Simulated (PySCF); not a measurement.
# Timings for C2H6NO: ωB97X and PBE0

C2H6NO (SMILES C[NH+]=CO) has 10 atoms, and is taken here with a charge of +1 and with spin multiplicity 1. An NMR calculation at the PBE0/pcSseg-1 level (98 basis functions) finished in 6.7 s in PySCF, on 1 thread of an AMD EPYC 7R43 (Zen 3).

Neighbour distances include: C–O 1.29 Å, C–N 1.29 to 1.46 Å, O–H 0.97 Å, N–H 1.02 Å. NMR calculation, computed with PySCF 2.14.0 (with in-house routines). Settings: pcSseg-1 (98 functions); density fitting. PBE0 took 6.7 s on 1 thread of an AMD EPYC 7R43 (Zen 3). Result: mean C shielding 83.5 ppm, mean H shielding 25.51 ppm, HOMO–LUMO gap 8.06 eV.

The geometry is the same as above. Single point, computed with PySCF 2.14.0 (with in-house routines). Settings: def2-TZVP (160 functions); density fitting. ωB97X-D3(BJ) took 9.2 s on 1 thread of an AMD EPYC 7R43 (Zen 3). Result: energy −209.69918 hartree, HOMO–LUMO gap 12.83 eV.

Each time is the wall time of a single run on a shared host, where other jobs can slow it. The results hold for the settings shown, and need not be converged.
